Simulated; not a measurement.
# What HF and r²SCAN cost for BSiPF3

BSiPF3 (SMILES F[Si](F)(F)B=[P]) has 6 atoms, and is taken here as neutral and with spin multiplicity 2. A run at the r²SCAN-D4/def2-SVP level (92 basis functions) took 59 s, on 2 threads of an Arm Neoverse V2. Every run below took under five minutes.

Neighbour distances: Si–F 1.60 Å, B–P 1.70 Å, B–Si 1.91 Å. Single points, run with an electronic-structure code. Settings: unrestricted. Each run used 2 threads of an Arm Neoverse V2.

| Method | Basis | Energy (hartree) | Wall time | Notes |
| --- | --- | --- | --- | --- |
| r²SCAN-D4 | def2-SVP (92 functions) | −954.68402 | 59 s | no search from other starts |
| HF | STO-3G (38 functions) | −940.99076 | 2.5 s |  |

No ratio is drawn from the two times, since the runs differ in settings. ⟨S²⟩ of the unrestricted determinant reaches 1.22, against 0.75 for a pure spin state.

The r²SCAN-D4/def2-SVP run was launched with `dft run input.yaml --threads 2 --pin off --max-ram 4350MiB --events-out events.jsonl --progress --plain --runs-dir runs`.

Each time is the wall time of a single run on a shared host, where other jobs can slow it. The times of the program are those of a development build of December 2026. Unless noted, its times include a search for a lower state from other starts. The results hold for the settings shown, and need not be converged.
